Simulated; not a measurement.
# C3H6GeS at 3 levels of theory: results, times and hardware

C3H6GeS (SMILES C#C[CH](S)[GeH3]) has 11 atoms, and is taken here as neutral and with spin multiplicity 1. A run at the CCSD(T)/def2-SVP level (122 basis functions) took 17 s, on 2 threads of an Intel Xeon Platinum 8259CL (Cascade Lake). Every run below took under a minute.

Neighbour distances include: Ge–C 1.99 Å, C–S 1.84 Å, C–C 1.22 to 1.44 Å, Ge–H 1.53 Å. Single points, run with an electronic-structure code. Hardware for each run: 2 threads of an Intel Xeon Platinum 8259CL (Cascade Lake).

| Method | Basis | Energy (hartree) | Correlation energy (hartree) | Wall time | Notes |
| --- | --- | --- | --- | --- | --- |
| MP2 | def2-TZVPP (267 functions) | −2590.88185 | −0.91641 | 11 s | 17 frozen orbitals |
| CCSD(T) | def2-SVP (122 functions) | −2590.26629 | −0.83316 | 17 s | 17 frozen orbitals |

No cost ratio is given, since the runs differ in settings.

Another geometry was used too. Neighbour distances include: Ge–C 1.99 Å, C–S 1.85 Å, C–C 1.20 to 1.43 Å, Ge–H 1.49 Å. Single point, run with an electronic-structure code. Settings: def2-SVP (122 functions); no search from other starts. r²SCAN-D4 took 2.2 s on 2 threads of an Intel Xeon Platinum 8259CL (Cascade Lake). Result: energy −2592.45257 hartree, HOMO–LUMO gap 5.25 eV.

The CCSD(T)/def2-SVP run was launched with `dft run input.yaml --threads 2 --pin off --max-ram 5220MiB --events-out events.jsonl --progress --plain --runs-dir runs`.

Each time is the wall time of a single run on a shared host, where other jobs can slow it. The times of the program are those of a development build of December 2026. Unless noted, its times include a search for a lower state from other starts. Results belong to these settings; their convergence is not shown here.
